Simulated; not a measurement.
# How long does CCSD(T) take for Ga4N4H14?

Ga4N4H14 has 22 atoms, and is taken here as neutral and with spin multiplicity 1. A run at the CCSD(T)/def2-SVP level (254 basis functions) took 7.0 s, on one NVIDIA H100 GPU and 2 threads of an AMD EPYC 7R13 (Zen 3), building on an earlier run. Every run below took under ten seconds.

Neighbour distances: Ga–N 1.96 to 2.05 Å, Ga–H 1.56 to 1.58 Å, N–H 1.02 to 1.03 Å. Single points, computed with an electronic-structure code. Settings: no search from other starts. Each one ran with one NVIDIA H100 GPU and 2 threads of an AMD EPYC 7R13 (Zen 3).

| Method | Basis | Energy (hartree) | Correlation energy (hartree) | HOMO–LUMO gap (eV) | Dipole (D) | Wall time | Notes |
| --- | --- | --- | --- | --- | --- | --- | --- |
| PBE-D4 | def2-TZVP (400 functions) | −7925.70944 | – | 5.34 | – | 3.3 s | started from an earlier run |
| r²SCAN-D4 | def2-TZVP (400 functions) | −7926.99797 | – | 6.06 | 4.51 | 6.5 s | started from an earlier run; also forces |
| HF | STO-3G (106 functions) | −7826.97236 | – | 15.10 | – | 1.4 s |  |
| B3LYP-D4 | def2-TZVP (400 functions) | −7927.40297 | – | 6.91 | – | 3.2 s | started from an earlier run |
| LC-ωPBE | def2-TZVP (400 functions) | −7926.03295 | – | 12.12 | – | 4.2 s | started from an earlier run |
| PBE0-D4 | def2-TZVP (400 functions) | −7925.89580 | – | 7.38 | – | 4.4 s | started from an earlier run |
| MP2 | def2-TZVP (400 functions) | −7921.04263 | −1.81255 | – | – | 3.3 s | 40 frozen orbitals; started from an earlier run |
| RPA@PBE | def2-TZVP (400 functions) | −7921.91237 | −2.85480 | – | – | 4.9 s | 40 frozen orbitals; started from an earlier run |
| CCSD(T) | def2-SVP (254 functions) | −7919.67909 | −1.69453 | – | – | 7.0 s | 40 frozen orbitals; started from an earlier run |

No ratio to PBE-D4/def2-TZVP is drawn for the higher levels, because of different settings or a start from an earlier run.

The CCSD(T)/def2-SVP run was launched with `dft run in.yaml --threads 2 --pin off --events-out ev --progress --plain --max-ram 22528MiB --backend cuda --devices 0, --max-vram 18GiB`.

Times are wall-clock times, each measured once on a shared host, where other jobs can slow it. Other jobs may have used the GPU too. The program was a development build of December 2026, and later builds may differ in speed. Results belong to these settings; their convergence is not shown here.
